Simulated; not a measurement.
Tl4H5: results and run times by method

Tl4H5 has 9 atoms, and is taken here as neutral and with spin multiplicity 2. A run at the CCSD(T)/def2-SVP level (129 basis functions) took 2.5 min, on 4 threads of an Arm Neoverse V1, building on an earlier run. Every run below took under five minutes.

Neighbour distances: Tl–Tl 3.48 Å, Tl–H 1.86 to 2.13 Å. No bond of normal length joins Tl2H4 and Tl2H, which come within 2.30 Å. Single points, computed with an electronic-structure code. Settings: unrestricted; no search from other starts; core potential; started from an earlier run. Each one ran with 4 threads of an Arm Neoverse V1.

Method     Basis                      Energy (hartree)  Correlation energy (hartree)  Dipole (D)  Wall time  Notes
PBE-D4     def2-TZVP (230 functions)  −693.17548        –                             2.59        7.5 s      also forces
r²SCAN-D4  def2-TZVP (230 functions)  −693.34686        –                             –           16 s
BHLYP-D4   def2-TZVP (230 functions)  −692.52988        –                             –           17 s
HSE06-D4   def2-TZVP (230 functions)  −693.01734        –                             –           16 s
PBE0-D4    def2-TZVP (230 functions)  −693.02045        –                             –           16 s
PBE-QIDH   def2-TZVP (230 functions)  −692.08830        –                             –           20 s       16 frozen orbitals
MP2        def2-TZVP (230 functions)  −690.40297        −1.53117                      –           14 s       16 frozen orbitals
CCSD(T)    def2-SVP (129 functions)   −689.29669        −0.44325                      –           2.5 min    16 frozen orbitals

No ratio to PBE-D4/def2-TZVP is drawn for the higher levels, since the runs differ in settings.

The CCSD(T)/def2-SVP run was launched with:
    dft run in.yaml --threads 4 --pin off --events-out ev --progress --plain --max-ram 4787MiB

Each time is the wall time of a single run on a shared host, where other jobs can slow it. The times of the program are those of a development build of December 2026. The results hold for the settings shown, and need not be converged.
